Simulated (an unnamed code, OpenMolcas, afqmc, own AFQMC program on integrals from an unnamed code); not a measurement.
# The cost of calculations on BOF

BOF has 3 atoms, and is taken here with a charge of +1 and with spin multiplicity 2. A run at the AFQMC/CISD/def2-TZVP level (93 basis functions) finished in afqmc, on one NVIDIA H100 GPU and 2 threads of an AMD EPYC 7R13 (Zen 3), building on an earlier run.

Neighbour distances: B–F 1.31 Å, B–O 1.37 Å. Single points, run with the unnamed code.

| Method | Basis | Energy (hartree) | Correlation energy (hartree) | Wall time | Hardware | Notes |
| --- | --- | --- | --- | --- | --- | --- |
| PBE | cc-pVDZ (42 functions) | −199.27749 | – | 1.8 s | 1 thread, Arm Neoverse V1 | unrestricted |
| revPBE | cc-pVDZ (42 functions) | −199.42834 | – | 2.0 s | 1 thread, Arm Neoverse V1 | unrestricted |
| r²SCAN | cc-pVDZ (42 functions) | −199.39093 | – | 3.0 s | 1 thread, Arm Neoverse V1 | unrestricted; also forces |
| HF | cc-pVDZ (42 functions) | −198.59792 | – | 0.55 s | 1 thread, Arm Neoverse V1 | unrestricted |
| B3LYP | cc-pVDZ (42 functions) | −199.48188 | – | 1.2 s | 1 thread, Arm Neoverse V1 | unrestricted |
| CAM-B3LYP | cc-pVDZ (42 functions) | −199.41333 | – | 1.8 s | 1 thread, Arm Neoverse V1 | unrestricted |
| ωB97M-V | cc-pVDZ (42 functions) | −199.43402 | – | 6.5 s | 1 thread, Arm Neoverse V1 | unrestricted; also forces |
| B2PLYP | cc-pVDZ (42 functions) | −199.32682 | – | 2.1 s | 1 thread, Arm Neoverse V1 | 3 frozen orbitals; unrestricted |
| MP2 | cc-pVDZ (42 functions) | −198.99512 | −0.40149 | 1.4 s | 1 thread, Arm Neoverse V1 | 3 frozen orbitals; restricted open-shell |
| RPA@PBE | cc-pVDZ (42 functions) | −199.18747 | −0.63808 | 2.8 s | 1 thread, Arm Neoverse V1 | 3 frozen orbitals; unrestricted |
| CCSD(T) | cc-pVDZ (42 functions) | −199.02211 | −0.42420 | 9.5 s | 1 thread, Arm Neoverse V1 | 3 frozen orbitals; unrestricted; also forces |
| CCSD(T) | def2-TZVPP (93 functions) | −199.21529 | −0.53690 | 8.5 s | 1 × NVIDIA H100 + 2 threads, AMD EPYC 7R13 (Zen 3) | 3 frozen orbitals; unrestricted |
| CCSD(T) | def2-QZVPP (171 functions) | −199.26679 | −0.57921 | 91 s | 4 threads, Arm Neoverse V2 | 3 frozen orbitals; unrestricted |
| CCSDT | 6-31G (27 functions) | −198.79261 | −0.28895 | 6.0 s | 1 thread, Arm Neoverse V1 | 3 frozen orbitals; restricted open-shell |
| CCSDT(Q) | cc-pVDZ (42 functions) | −199.02474 | −0.42682 | 58 s | 1 thread, Arm Neoverse V1 | 3 frozen orbitals; unrestricted |

No ratio to PBE/cc-pVDZ is drawn for the higher levels, because of different hardware or settings or searches for a lower state. CCSDT(Q)/cc-pVDZ lies 2.63 millihartree below CCSD(T)/cc-pVDZ.

Another geometry was used too. Neighbour distances: B–F 1.28 Å, B–O 1.21 Å. The geometry need not be a minimum. Single point, computed with afqmc (an in-house AFQMC program). Settings: def2-TZVP (93 functions); unrestricted; 15 correlated electrons; integrals made beforehand. AFQMC/CISD (phaseless, with the CISD trial state; statistical error 0.25 millihartree) result: energy −199.25712 hartree.

Neighbour distances: B–F 1.28 Å, B–O 1.21 Å. Single points, computed with OpenMolcas 26.06. Settings: STO-3G (15 functions); unrestricted. Hardware for each run: 1 thread of an Intel Xeon Platinum 8259CL (Cascade Lake).

| Method | Energy (hartree) |
| --- | --- |
| PBE | −196.60184 |
| r²SCAN | −196.74549 |
| HF | −195.99574 |
| PBE0 | −196.62284 |

The AFQMC/CISD/def2-TZVP run was launched with `afqmc ham --method phaseless --trial cisd --walkers 1200 --populations 20 --least-time 60 --time-step 0.005 --steps-per-block 50 --equilibration-blocks 28 --max-blocks 4000 --target-error 0.00023 --factor-cut 1e-05 --start spin_pure --seed 934 --release-times 0.24,0.51,0.99,1.5 --release-step 0.03 --release-every 4 --taylor-order 6`.

Times are wall-clock times, each measured once on a host shared with other jobs, which makes it rough. Other jobs may have used the GPU too. The unnamed code was a development build of December 2026, and later builds may differ in speed. Unless noted, its times include a search for a lower state from other starts. Results belong to these settings; their convergence is not shown here.
